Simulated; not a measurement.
# The cost of calculations on C32H20N4Ni

C32H20N4Ni has 57 atoms, and is taken here with a charge of +1 and with spin multiplicity 2. A run at the B3LYP-D4/def2-SVP level (635 basis functions) took 29 s, on one NVIDIA H100 GPU and 2 threads of an AMD EPYC 7R13 (Zen 3), building on an earlier run. Every run below took under five minutes.

Neighbour distances: Ni–N 1.96 Å, C–N 1.38 Å, C–C 1.36 to 1.49 Å, C–H 1.09 Å. Single points, computed with an electronic-structure code. Settings: def2-SVP (635 functions); unrestricted; no search from other starts; density fitting; started from an earlier run. Hardware for each run: one NVIDIA H100 GPU and 2 threads of an AMD EPYC 7R13 (Zen 3).

| Method | Energy (hartree) | Wall time |
| --- | --- | --- |
| PBE-D4 | −2955.54138 | 65 s |
| r²SCAN-D4 | −2956.65381 | 31 s |
| B3LYP-D4 | −2957.62050 | 29 s |
| r²SCANh-D4 | −2956.55267 | 30 s |
| ωB97M-V | −2956.82492 | 39 s |

No ratio to PBE-D4 is drawn for the higher levels, because of a start from an earlier run. ⟨S²⟩ of the unrestricted determinant reaches 1.16, against 0.75 for a pure spin state. A busy host probably lengthened the run of B3LYP-D4.

The B3LYP-D4 run was launched with `dft run in.yaml --threads 2 --pin off --events-out ev --progress --plain --max-ram 32768MiB --backend cuda --devices 0, --max-vram 18GiB`.

Times are wall-clock times, each measured once on a shared host, where other jobs can slow it. Other jobs may have used the GPU too. The program was a development build of December 2026, and later builds may differ in speed. The results hold for the settings shown, and need not be converged.
